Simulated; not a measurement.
# How long does CCSD(T) take for CH6BFGeS?

CH6BFGeS (SMILES FB(S)[CH2][GeH3]) has 11 atoms, and is taken here as neutral and with spin multiplicity 1. A run at the CCSD(T)/def2-TZVPP level (267 basis functions) took 8.9 min, on 4 threads of an Arm Neoverse N1. Every run below took under ten minutes.

Neighbour distances include: Ge–C 1.97 Å, B–S 1.81 Å, B–F 1.33 Å, B–C 1.55 Å. Single points, computed with an electronic-structure code. Each one ran with 4 threads of an Arm Neoverse N1.

| Method | Basis | Energy (hartree) | Correlation energy (hartree) | HOMO–LUMO gap (eV) | Dipole (D) | Wall time | Notes |
| --- | --- | --- | --- | --- | --- | --- | --- |
| PBE-D4 | def2-TZVPP (267 functions) | −2641.10208 | – | 5.40 | 0.53 | 4.9 s | also forces |
| r²SCAN-D4 | def2-TZVPP (267 functions) | −2641.66526 | – | 6.00 | 0.56 | 11 s | also forces |
| B3LYP-D4 | def2-TZVPP (267 functions) | −2641.86941 | – | 7.08 | 0.59 | 11 s | also forces |
| PBE0-D4 | def2-TZVPP (267 functions) | −2641.20583 | – | 7.54 | – | 7.0 s |  |
| ωB97X-V | def2-TZVPP (267 functions) | −2641.48194 | – | 12.04 | – | 18 s |  |
| B2PLYP | def2-TZVPP (267 functions) | −2641.16649 | – | – | – | 12 s | 17 frozen orbitals |
| MP2 | def2-QZVPP (510 functions) | −2639.90551 | −1.28199 | – | – | 53 s | 17 frozen orbitals |
| CCSD(T) | def2-TZVPP (267 functions) | −2639.60640 | −1.04326 | – | – | 8.9 min | 17 frozen orbitals |

At the same numerical settings on the same kind of machine, r²SCAN-D4/def2-TZVPP took about 2.1 times as long as PBE-D4/def2-TZVPP, and B3LYP-D4/def2-TZVPP about 2.1 times. No ratio to PBE-D4/def2-TZVPP is drawn for the other higher levels, since the runs differ in settings.

The CCSD(T)/def2-TZVPP run was launched with `dft run in.yaml --threads 4 --pin off --events-out ev --progress --plain --max-ram 10444MiB`.

Times are wall-clock times, each measured once on a shared host, where other jobs can slow it. The program was a development build of December 2026, and later builds may differ in speed. Unless noted, its times include a search for a lower state from other starts. Results belong to these settings; their convergence is not shown here.
